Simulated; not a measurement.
# COSeSi: results and run times by method

COSeSi has 4 atoms, and is taken here as neutral and with spin multiplicity 1. A run at the CCSD(T)/def2-TZVPP level (152 basis functions) took 69 s, on 2 threads of an Arm Neoverse N1. Every run below took under five minutes.

Neighbour distances: C–Se 1.68 Å, Si–O 1.52 Å, Si–C 2.01 Å. Single points, computed with an electronic-structure code. Settings: def2-TZVPP (152 functions). Hardware for each run: 2 threads of an Arm Neoverse N1.
- PBE-D4: 3.4 s; energy −2803.73174 hartree
- r²SCAN-D4: 8.5 s; energy −2804.25157 hartree
- B3LYP-D4: 4.2 s; energy −2804.40459 hartree
- PBE0-D4: 4.2 s; energy −2803.80656 hartree, HOMO–LUMO gap 2.81 eV
- ωB97M-V: 13 s; energy −2804.15724 hartree
- CCSD(T) (16 frozen orbitals): 69 s; energy −2802.25420 hartree, correlation energy −0.81149 hartree

On like hardware and at like settings, r²SCAN-D4 took about 2.5 times as long as PBE-D4, ωB97M-V about 3.8 times and CCSD(T) about 20 times.

The CCSD(T) run was launched with `dft run in.yaml --threads 2 --pin off --events-out ev --progress --plain --max-ram 4352MiB`.

Each time is the wall time of a single run on a host shared with other jobs, which makes it rough. The program was a development build of December 2026, and later builds may differ in speed. Unless noted, its times include a search for a lower state from other starts. The results hold for the settings shown, and need not be converged.
